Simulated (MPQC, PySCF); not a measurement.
# How long does CCSD(T) take for PH2F2?

PH2F2 (SMILES F[PH2+]F) has 5 atoms, and is taken here with a charge of +1 and with spin multiplicity 1. A run at the CCSD(T)/cc-pV(D+d)Z level (61 basis functions) needed 69 s in PySCF, on 1 thread of an Intel Xeon Platinum 8375C (Ice Lake). Every run below took under five minutes.

Neighbour distances: P–F 1.54 Å, P–H 1.39 Å. NMR calculations, computed with PySCF 2.14.0 (with in-house routines). Settings: density fitting. Each run used 1 thread of an Arm Neoverse V2.

| Method | Basis | Mean H shielding (ppm) | HOMO–LUMO gap (eV) | Wall time | Notes |
| --- | --- | --- | --- | --- | --- |
| OLYP | aug-cc-pVDZ (91 functions) | 22.57 | 8.07 | 3.1 s |  |
| PW91 | pcSseg-1 (68 functions) | 22.42 | 8.27 | 2.1 s | continuum solvent, acetone; also field gradients |
| PBE0 | pcSseg-1 (68 functions) | 22.85 | 11.01 | 2.1 s | also field gradients |

No ratio to OLYP/aug-cc-pVDZ is drawn for PBE0/pcSseg-1, since the runs differ in settings.

Neighbour distances: P–F 1.54 Å, P–H 1.39 Å. Single points, run with MPQC 2.3.1. Settings: started from an earlier run. Each one ran with 1 thread of an AMD EPYC 7R43 (Zen 3).

| Method | Basis | Energy (hartree) | Correlation energy (hartree) | HOMO–LUMO gap (eV) | Wall time | Notes |
| --- | --- | --- | --- | --- | --- | --- |
| PBE0 | def2-SVP (56 functions) | −541.35872 | – | 11.00 | 31 s | also forces |
| MP2 | MIDI (Huzinaga) (35 functions) | −537.88002 | −0.30327 | – | 1.1 s | 7 frozen orbitals |

No cost ratio is given, since the runs differ in settings.

Another geometry was used too. Neighbour distances: P–F 1.58 Å, P–H 1.41 Å. Single point with forces, computed with PySCF 2.14.0. Settings: cc-pV(D+d)Z (61 functions). CCSD(T) (7 frozen orbitals) took 69 s on 1 thread of an Intel Xeon Platinum 8375C (Ice Lake). Result: energy −541.04840 hartree, correlation energy −0.52508 hartree.

The CCSD(T)/cc-pV(D+d)Z run was launched with `OMP_NUM_THREADS=1 python input.py`.

Times are wall-clock times, each measured once on a host shared with other jobs, which makes it rough. Results belong to these settings; their convergence is not shown here.
